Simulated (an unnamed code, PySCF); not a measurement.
# C2H8O4Si2 at 4 levels of theory: results, times and hardware

C2H8O4Si2 (SMILES O[Si]1(O[SiH3])OCCO1) has 16 atoms, and is taken here as neutral and with spin multiplicity 1. A run at the CCSD(T)/def2-SVP level (160 basis functions) finished in 55 s in the unnamed code, on 4 threads of an Arm Neoverse V1.

Neighbour distances include: Si–O 1.64 to 1.67 Å, C–O 1.42 Å, C–C 1.55 Å, Si–H 1.49 Å. Single points, computed with the unnamed code. Each one ran with 4 threads of an Arm Neoverse V1.

| Method | Basis | Energy (hartree) | Correlation energy (hartree) | Wall time | Notes |
| --- | --- | --- | --- | --- | --- |
| MP2 | def2-TZVPP (382 functions) | −959.65242 | −1.50516 | 13 s | 16 frozen orbitals |
| CCSD(T) | def2-SVP (160 functions) | −958.72974 | −1.27700 | 55 s | 16 frozen orbitals |

No cost ratio is given, since the runs differ in settings.

Another geometry was used too. Neighbour distances include: Si–O 1.61 to 1.63 Å, C–O 1.40 Å, C–C 1.54 Å, Si–H 1.46 Å. NMR calculation with field gradients, computed with PySCF 2.14.0 (with in-house routines). Settings: pcSseg-1 (190 functions); density fitting; PBE0. Result: mean C shielding 120.7 ppm, mean H shielding 27.43 ppm, HOMO–LUMO gap 7.97 eV.

Neighbour distances include: Si–O 1.61 to 1.63 Å, C–O 1.40 Å, C–C 1.54 Å, Si–H 1.46 Å. Single point, computed with the unnamed code. Settings: def2-SVP (160 functions); no search from other starts. r²SCAN-D4 took 2.2 s on 4 threads of an Arm Neoverse V1. Result: energy −960.38331 hartree.

The CCSD(T)/def2-SVP run was launched with `dft run input.yaml --threads 4 --pin off --max-ram 7830MiB --events-out events.jsonl --progress --plain --runs-dir runs`.

Times are wall-clock times, each measured once on a shared host, where other jobs can slow it. The times of the unnamed code are those of a development build of December 2026. Unless noted, its times include a search for a lower state from other starts. Results belong to these settings; their convergence is not shown here.
